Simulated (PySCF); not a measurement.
Timings for CeH4S4: r²SCAN, PBE0 and more

CeH4S4 has 9 atoms, and is taken here with a charge of −1 and with spin multiplicity 1. A run at the PBE0 level (125 basis functions) took 9.9 s in PySCF, on 2 threads of an Arm Neoverse V1, building on an earlier run. Every run below took under a minute.

Neighbour distances: Ce–S 2.79 Å, S–H 1.37 Å. Single points with forces, run with PySCF 2.14.0. Settings: Ce lcecp-1-SVP with ECP47, S def2-SVP, H def2-SVP (125 functions); density fitting; one f electron in the core, outside the multiplicity; started from an earlier run. Each one ran with 2 threads of an Arm Neoverse V1.

Method     Energy (hartree)  HOMO–LUMO gap (eV)  Wall time
M06-L      −1627.22526       4.76                16 s
r²SCAN     −1627.12625       4.71                16 s
CAM-B3LYP  −1627.20372       7.66                14 s
PBE0       −1626.64911       5.79                9.9 s

No ratio to M06-L is drawn for CAM-B3LYP or PBE0, because of a start from an earlier run.

The PBE0 run was launched with:
    OMP_NUM_THREADS=2 python run.py

Each time is the wall time of a single run on a host shared with other jobs, which makes it rough. The results hold for the settings shown, and need not be converged.
